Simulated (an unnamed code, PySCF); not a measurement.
# C2H4FNS at 13 levels of theory: results, times and hardware

C2H4FNS (SMILES NC(=S)CF) has 9 atoms, and is taken here as neutral and with spin multiplicity 1. A run at the CCSD(T)/def2-TZVPP level (222 basis functions) finished in 2.7 min in the unnamed code, on 2 threads of an Arm Neoverse V1.

Neighbour distances include: C–S 1.64 Å, C–F 1.39 Å, C–N 1.33 Å, C–C 1.50 Å. Single points, run with the unnamed code. Each run used 2 threads of an Arm Neoverse V1.

| Method | Basis | Energy (hartree) | Correlation energy (hartree) | HOMO–LUMO gap (eV) | Dipole (D) | Wall time | Notes |
| --- | --- | --- | --- | --- | --- | --- | --- |
| LDA | def2-TZVPP (222 functions) | −628.35372 | – | 3.23 | – | 1.7 s |  |
| BLYP-D4 | def2-TZVPP (222 functions) | −631.47520 | – | 3.25 | – | 3.0 s |  |
| B97M-V | def2-TZVPP (222 functions) | −631.37302 | – | 3.79 | – | 14 s |  |
| r²SCAN-D4 | def2-TZVPP (222 functions) | −631.37651 | – | 3.66 | 2.95 | 7.0 s | also forces |
| HSE06-D4 | def2-TZVPP (222 functions) | −631.11474 | – | 4.60 | – | 4.2 s |  |
| PBE0-D4 | def2-TZVPP (222 functions) | −631.13352 | – | 5.38 | – | 3.8 s |  |
| r²SCAN0-D4 | def2-TZVPP (222 functions) | −631.33994 | – | 5.64 | – | 6.5 s |  |
| PBE-QIDH | def2-TZVPP (222 functions) | −631.00714 | – | – | – | 8.0 s | 9 frozen orbitals |
| MP2 | def2-QZVPP (418 functions) | −630.64094 | −1.02903 | – | – | 28 s | 9 frozen orbitals |
| RPA@PBE | def2-TZVPP (222 functions) | −631.04106 | −1.51105 | – | – | 7.5 s | 9 frozen orbitals |
| CCSD(T) | def2-TZVPP (222 functions) | −630.61576 | −1.02543 | – | – | 2.7 min | 9 frozen orbitals |

On like hardware and at like settings, PBE-QIDH/def2-TZVPP took about 4.7 times as long as LDA/def2-TZVPP, RPA@PBE/def2-TZVPP about 4.4 times and CCSD(T)/def2-TZVPP about 95 times. No ratio to LDA/def2-TZVPP is drawn for r²SCAN-D4/def2-TZVPP or MP2/def2-QZVPP, since the runs differ in settings.

Another geometry was used too. Neighbour distances include: C–S 1.64 Å, C–F 1.37 Å, C–N 1.34 Å, C–C 1.50 Å. TDDFT calculations with polarisability, computed with PySCF 2.14.0 (with in-house routines). Settings: density fitting.

| Method | Basis | Lowest singlet excitation (eV) | HOMO–LUMO gap (eV) | Notes |
| --- | --- | --- | --- | --- |
| KT2 | cc-pVDZ (94 functions) | 3.76 | 3.64 | 3 singlets and 5 triplets; continuum solvent, tetrahydrofuran |
| PBE0 | def2-SVPD (142 functions) | 3.54 | 5.25 | 6 singlets and 2 triplets; also fields on a grid |

The CCSD(T)/def2-TZVPP run was launched with `dft run in.yaml --threads 2 --pin off --events-out ev --progress --plain --max-ram 4352MiB`.

Each time is the wall time of a single run on a shared host, where other jobs can slow it. The times of the unnamed code are those of a development build of December 2026. Unless noted, its times include a search for a lower state from other starts. The results hold for the settings shown, and need not be converged.
